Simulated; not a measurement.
# What r²SCAN and HSE06 cost for Mg2Te2

The system is an interface cell of composition Mg2Te2. A run at the HSE06 level (4 atoms, 4×4×2 k mesh) finished in 4.9 s, on one NVIDIA GB300 GPU and 8 threads of an Arm Neoverse V2. Every run below took under ten seconds.

Cell: 4 atoms, edges of 4.553, 4.553 and 6.439 Å, angles of 90°. Single points with forces, populations and analysis of states, run with an electronic-structure code. Settings: a 4×4×2 k mesh; no spin polarisation. Each run used one NVIDIA GB300 GPU and 8 threads of an Arm Neoverse V2.

| Method | Basis | Gap (eV) | Wall time |
| --- | --- | --- | --- |
| r²SCAN | PAW, 500 eV | 3.16 | 2.0 s |
| HSE06 | PAW, 420 eV | 3.33 | 4.9 s |

No ratio is drawn from the two times, since the runs differ in settings.

Times are wall-clock times, each measured once on a host shared with other jobs, which makes it rough. Other jobs may have used the GPU too. The program was a development build of December 2026, and later builds may differ in speed. Gaps lie between the cell's highest filled and lowest empty level on the k mesh. The results hold for the settings shown, and need not be converged.
